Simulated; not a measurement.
# How long does r²SCAN take for YZrFe4?

The system is a crystal of composition YZrFe4. A relaxation of cell and atoms at the r²SCAN level (6 atoms, 10×10×10 k mesh) finished in 9.6 min, on 1 thread of an Arm Neoverse V1. Every run below took under ten minutes.

Starting cell: 6 atoms, space group F-43m, edges of 5.110 Å, angles of 60°, 15.73 Å³ per atom. Relaxations of cell and atoms, run with an electronic-structure code. Further output: populations. Settings: spin-polarised.
- PBE (plane waves to 420 eV with PAW; 8×8×8 mesh): 3.6 min on 2 threads of an AMD EPYC (Zen 3); relaxed volume 15.27 Å³/atom, no gap, net moment 6.40 μB
- r²SCAN (plane waves to 500 eV with PAW; 10×10×10 mesh): 9.6 min on 1 thread of an Arm Neoverse V1; relaxed volume 15.76 Å³/atom, no gap, net moment 6.98 μB

No cost ratio is given, since the runs differ in hardware and settings.

The r²SCAN run was launched with `dft run input.yaml --threads 1 --pin off --max-ram 2560MiB --backend cpu --events-out ev --progress --plain --runs-dir out`.

Times are wall-clock times, each measured once on a host shared with other jobs, which makes it rough. The times of the program are those of a development build of December 2026. With spin, its times can include a search for a lower state. Some runs may not have reached the lowest state. The results hold for the settings shown, and need not be converged.
